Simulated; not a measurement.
# Timings for CF2SiTe: r²SCAN, CCSD(T) and more

CF2SiTe (SMILES FC1=[Si](F)[Te]1) has 5 atoms, and is taken here as neutral and with spin multiplicity 1. A run at the CCSD(T)/def2-SVP level (86 basis functions) took 15 s, on 1 thread of an Arm Neoverse V2.

Neighbour distances include: Si–Te 2.86 Å, C–Te 2.01 Å, Si–F 1.65 Å, Si–C 1.93 Å. Single points, run with an electronic-structure code. Settings: core potential. Each one ran with 1 thread of an Arm Neoverse V2.
- MP2 (def2-TZVPP, 185 functions; 12 frozen orbitals): 11 s; energy −793.97525 hartree, correlation energy −1.22040 hartree
- CCSD(T) (def2-SVP, 86 functions; 12 frozen orbitals): 15 s; energy −793.08056 hartree, correlation energy −0.74733 hartree

No ratio is drawn from the two times, since the runs differ in settings.

Another geometry was used too. Neighbour distances include: Si–Te 2.39 Å, C–Te 2.49 Å, Si–F 1.62 Å, Si–C 1.85 Å. Single point, run with an electronic-structure code. Settings: def2-SVP (86 functions); no search from other starts; core potential. r²SCAN-D4 took 3.3 s on 1 thread of an Arm Neoverse V2. Result: energy −794.91617 hartree, HOMO–LUMO gap 1.26 eV.

The CCSD(T)/def2-SVP run was launched with `dft run input.yaml --threads 1 --pin off --max-ram 2610MiB --events-out events.jsonl --progress --plain --runs-dir runs`.

Each time is the wall time of a single run on a host shared with other jobs, which makes it rough. The program was a development build of December 2026, and later builds may differ in speed. Unless noted, its times include a search for a lower state from other starts. Results belong to these settings; their convergence is not shown here.
